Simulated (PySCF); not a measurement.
# C7H11Pb at 2 levels of theory: results, times and hardware

C7H11Pb has 19 atoms, and is taken here with a charge of −1 and with spin multiplicity 1. A run at the TPSSh level (179 basis functions) needed 65 s in PySCF, on 4 threads of an Intel Xeon at 2.5 GHz (Skylake/Cascade Lake), building on an earlier run. Every run below took under five minutes.

Neighbour distances: Pb–C 2.37 to 2.58 Å, C–C 1.39 to 1.43 Å, C–H 1.09 to 1.11 Å. Single points with forces, computed with PySCF 2.14.0. Settings: Pb def2-SVP with ECP60, C def2-SVP, H def2-SVP (179 functions); density fitting; started from an earlier run. Hardware for each run: 4 threads of an Intel Xeon at 2.5 GHz (Skylake/Cascade Lake).
- PBE: 44 s; energy −465.68832 hartree, HOMO–LUMO gap 3.48 eV
- TPSSh: 65 s; energy −466.00914 hartree, HOMO–LUMO gap 4.27 eV

No ratio is drawn from the two times, because of a start from an earlier run.

The TPSSh run was launched with `OMP_NUM_THREADS=4 python run.py`.

Each time is the wall time of a single run on a host shared with other jobs, which makes it rough. The results hold for the settings shown, and need not be converged.
